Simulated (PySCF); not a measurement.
# The cost of calculations on GeSi2H5O3F

GeSi2H5O3F (SMILES F[SiH]1O[SiH2][O][GeH2][O]1) has 12 atoms, and is taken here as neutral and with spin multiplicity 1. An NMR calculation at the PBE0/pcSseg-1 level (182 basis functions) finished in 49 s in PySCF, on 1 thread of an Arm Neoverse N1.

Neighbour distances include: Ge–O 1.74 Å, Si–F 1.60 Å, Si–O 1.61 to 1.63 Å, Ge–H 1.50 Å. NMR calculations, computed with PySCF 2.14.0 (with in-house routines). Settings: pcSseg-1 (182 functions); density fitting. Each run used 1 thread of an Arm Neoverse N1.

| Method | Mean H shielding (ppm) | HOMO–LUMO gap (eV) | Wall time | Notes |
| --- | --- | --- | --- | --- |
| LDA | 25.33 | 6.51 | 23 s | continuum solvent, methanol |
| PBE0 | 26.42 | 9.11 | 49 s | continuum solvent, benzene; also field gradients |

No ratio is drawn from the two times, since the runs differ in settings.

Each time is the wall time of a single run on a shared host, where other jobs can slow it. Results belong to these settings; their convergence is not shown here.
